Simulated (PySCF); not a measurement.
C2H10BClN2: results and run times by method

C2H10BClN2 (SMILES CN(C)[BH-]([NH3+])Cl) has 16 atoms, and is taken here as neutral and with spin multiplicity 1. An NMR calculation at the PBE0/pcSseg-1 level (159 basis functions) finished in 14 s in PySCF, on 1 thread of an Intel Xeon 6975P-C (Granite Rapids). Every run below took under a minute.

Neighbour distances include: B–Cl 1.80 Å, C–N 1.44 Å, B–N 1.42 to 1.92 Å, N–H 1.01 Å. NMR calculations with field gradients, run with PySCF 2.14.0 (with in-house routines). Settings: density fitting. Each one ran with 1 thread of an Intel Xeon 6975P-C (Granite Rapids).

Method  Basis                     Mean C shielding (ppm)  Mean H shielding (ppm)  HOMO–LUMO gap (eV)  Wall time  Notes
PBE0    pcSseg-1 (159 functions)  146.2                   29.18                   6.51                14 s
X3LYP   pcseg-1 (138 functions)   151.2                   29.30                   6.49                12 s       continuum solvent, chloroform

No ratio is drawn from the two times, since the runs differ in settings.

Each time is the wall time of a single run on a host shared with other jobs, which makes it rough. Results belong to these settings; their convergence is not shown here.
